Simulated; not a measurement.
# NbO: results and run times by method

NbO has 2 atoms, and is taken here with a charge of +1 and with spin multiplicity 7, which need not be its ground state. A run at the CCSDT(Q)/def2-TZVPP level (87 basis functions) needed 31 s, on one NVIDIA H100 GPU and 2 threads of an AMD EPYC 7R13 (Zen 3). Every run below took under five minutes.

Neighbour distances: Nb–O 1.97 Å. Single points, computed with an electronic-structure code. Settings: def2-TZVPP (87 functions); unrestricted; core potential.

| Method | Energy (hartree) | Correlation energy (hartree) | Wall time | Hardware | Notes |
| --- | --- | --- | --- | --- | --- |
| PBE | −131.57483 | – | 17 s | 1 thread, AMD EPYC 7R13 (Zen 3) |  |
| r²SCAN | −131.64681 | – | 38 s | 1 thread, AMD EPYC 7R13 (Zen 3) |  |
| HF | −130.88939 | – | 4.0 s | 1 thread, AMD EPYC 7R13 (Zen 3) |  |
| B3LYP | −131.66283 | – | 6.5 s | 1 thread, AMD EPYC 7R13 (Zen 3) |  |
| PBE0 | −131.56703 | – | 12 s | 1 thread, AMD EPYC 7R13 (Zen 3) |  |
| ωB97M-V | −131.54443 | – | 98 s | 1 thread, AMD EPYC 7R13 (Zen 3) |  |
| B2PLYP | −131.43592 | – | 12 s | 1 thread, AMD EPYC 7R13 (Zen 3) | 5 frozen orbitals |
| RPA@PBE | −131.26088 | −0.39511 | 30 s | 1 thread, AMD EPYC 7R13 (Zen 3) | 5 frozen orbitals |
| CCSD(T) | −131.10041 | −0.21101 | 70 s | 1 thread, AMD EPYC 7R13 (Zen 3) | 5 frozen orbitals |
| CCSDT(Q) | −131.10130 | −0.21190 | 31 s | 1 × NVIDIA H100 + 2 threads, AMD EPYC 7R13 (Zen 3) | 5 frozen orbitals |

No ratio to PBE is drawn for the higher levels, because of different hardware or searches for a lower state. CCSDT(Q) lies 0.89 millihartree below CCSD(T).

The CCSDT(Q) run was launched with `dft run in.yaml --threads 2 --pin off --events-out ev --progress --plain --max-ram 24576MiB --backend cuda --devices 0, --max-vram 18GiB`.

Times are wall-clock times, each measured once on a host shared with other jobs, which makes it rough. Other jobs may have used the GPU too. The program was a development build of December 2026, and later builds may differ in speed. Unless noted, its times include a search for a lower state from other starts. Results belong to these settings; their convergence is not shown here.
